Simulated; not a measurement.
# C2H5GaO2 at 2 levels of theory: results, times and hardware

C2H5GaO2 has 10 atoms, and is taken here as neutral and with spin multiplicity 3, which need not be its ground state. A run at the CCSD/def2-mTZVPP level (147 basis functions) took 6.7 min, on 4 threads of an Arm Neoverse V1. Every run below took under ten minutes.

Neighbour distances include: Ga–O 2.09 Å, Ga–C 2.04 Å, C–O 1.22 to 1.48 Å, Ga–H 1.57 Å. Single point with forces, run with an electronic-structure code. Settings: def2-mTZVP (137 functions); unrestricted. B97 took 21 s on 4 threads of an Arm Neoverse V1. Result: energy −2154.21481 hartree, dipole 2.31 D.

Another geometry was used too. Neighbour distances include: Ga–O 2.10 Å, Ga–C 2.04 Å, C–O 1.17 to 1.35 Å, Ga–H 1.51 to 1.63 Å. The geometry need not be a minimum. Single point, computed with an electronic-structure code. Settings: def2-mTZVPP (147 functions); unrestricted. CCSD (13 frozen orbitals) took 6.7 min on 4 threads of an Arm Neoverse V1. Result: energy −2152.33428 hartree, correlation energy −0.89631 hartree.

The CCSD/def2-mTZVPP run was launched with `dft run in.yaml --threads 4 --pin off --events-out ev --progress --plain --max-ram 10444MiB`.

Times are wall-clock times, each measured once on a host shared with other jobs, which makes it rough. The program was a development build of December 2026, and later builds may differ in speed. Unless noted, its times include a search for a lower state from other starts. Results belong to these settings; their convergence is not shown here.
